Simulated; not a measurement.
# How long does HSE06 take for O?

The system is a crystal of composition O. A run at the HSE06 level (2 atoms, 1×1×1 k mesh) took 3.9 s, on one NVIDIA GB300 GPU and 8 threads of an Arm Neoverse V2. Every run below took under five minutes.

Cell: 2 atoms, space group Pmmm, edges of 11.000, 11.500 and 12.000 Å, angles of 90°, 759.00 Å³ per atom. Single points with forces and populations, run with an electronic-structure code. Settings: a 1×1×1 k mesh; spin-polarised.

| Method | Basis | Gap (eV) | Largest force (eV/Å) | Net moment (μB) | Wall time | Hardware |
| --- | --- | --- | --- | --- | --- | --- |
| PBE | PAW, 420 eV | 2.29 | 0.577 | 2.00 | 9.9 s | 2 threads, AMD EPYC 7R13 (Zen 3) |
| r²SCAN | PAW, 500 eV | 3.41 | 0.345 | 2.00 | 12 s | 1 × NVIDIA GB300 + 8 threads, Arm Neoverse V2 |
| HSE06 | PAW, 420 eV | 5.27 | 1.485 | 2.00 | 3.9 s | 1 × NVIDIA GB300 + 8 threads, Arm Neoverse V2 |
| PBE0 | PAW, 420 eV | 6.08 | 1.483 | 2.00 | 7.0 s | 1 × NVIDIA H100 + 2 threads, AMD EPYC 7R13 (Zen 3) |

No ratio to PBE is drawn for r²SCAN, HSE06 or PBE0, since the runs differ in hardware or settings. The gap is 2.98 eV wider with HSE06 than with PBE.

Starting cell: 2 atoms, space group Pmmm, edges of 9.000, 9.200 and 10.200 Å, angles of 90°, 422.28 Å³ per atom. Relaxations of the atoms, computed with an electronic-structure code. Settings: a 1×1×1 k mesh; spin-polarised. Each one ran with 4 threads of an Arm Neoverse V1.

| Method | Basis | Gap (eV) | Net moment (μB) | Wall time | Notes |
| --- | --- | --- | --- | --- | --- |
| LDA | PAW, 420 eV | 2.04 | 2.00 | 4.9 s |  |
| r²SCAN | PAW, 500 eV | 3.41 | 2.00 | 3.1 min | also fields on a grid |

No cost ratio is given, since the runs differ in settings.

The r²SCAN (relaxation) run was launched with `dft run input.yaml --threads 4 --pin off --max-ram 10240MiB --backend cpu --events-out ev --progress --plain --runs-dir out`.

Times are wall-clock times, each measured once on a host shared with other jobs, which makes it rough. Other jobs may have used the GPU too. The times of the program are those of a development build of December 2026. With spin, its times can include a search for a lower state. Gaps are read on the k mesh, which can miss the band edges. The results hold for the settings shown, and need not be converged.
